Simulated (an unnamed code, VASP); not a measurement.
# What HSE06 cost for Ga6Al4N10

The system is an interface cell of composition Ga6Al4N10. A run at the HSE06 level (20 atoms, 4×4×1 k mesh) finished in 18 s in the unnamed code, on one NVIDIA H100 GPU and 4 threads of an AMD EPYC 7R13 (Zen 3).

Cell: 20 atoms, edges of 3.181, 3.181 and 21.958 Å, angles of 90°. Single points with forces, populations and analysis of states, run with the unnamed code. Settings: a 4×4×1 k mesh; no spin polarisation. Hardware for each run: one NVIDIA H100 GPU and 4 threads of an AMD EPYC 7R13 (Zen 3).

| Method | Basis | Gap (eV) | Largest force (eV/Å) | Wall time | Notes |
| --- | --- | --- | --- | --- | --- |
| r²SCAN | PAW, 500 eV | 2.65 | 0.078 | 6.1 s |  |
| HSE06 | PAW, 420 eV | 3.48 | 0.053 | 18 s | also fields on a grid |

No cost ratio is given, since the runs differ in settings.

Another structure of this composition: 20 atoms, edges of 3.218, 3.218 and 25.649 Å, angles of 90°, 90° and 120°. Single point with forces, stress and fields on a grid, run with VASP 6.6.1. Settings: plane waves to 520 eV with PAW (Al, Ga_d, N); a 9×9×1 k mesh; no spin polarisation. PBE result: gap 1.97 eV, largest force 0.037 eV/Å.

The HSE06 run was launched with `dft run in.yaml --threads 4 --pin off --max-ram 61750MiB --runs-dir r --events-out ev --progress --plain --backend cuda --devices 0, --max-vram 37GiB`.

Each time is the wall time of a single run on a shared host, where other jobs can slow it. Other jobs may have used the GPU too. The times of the unnamed code are those of a development build of December 2026. Gaps lie between the cell's highest filled and lowest empty level on the k mesh. Results belong to these settings; their convergence is not shown here.
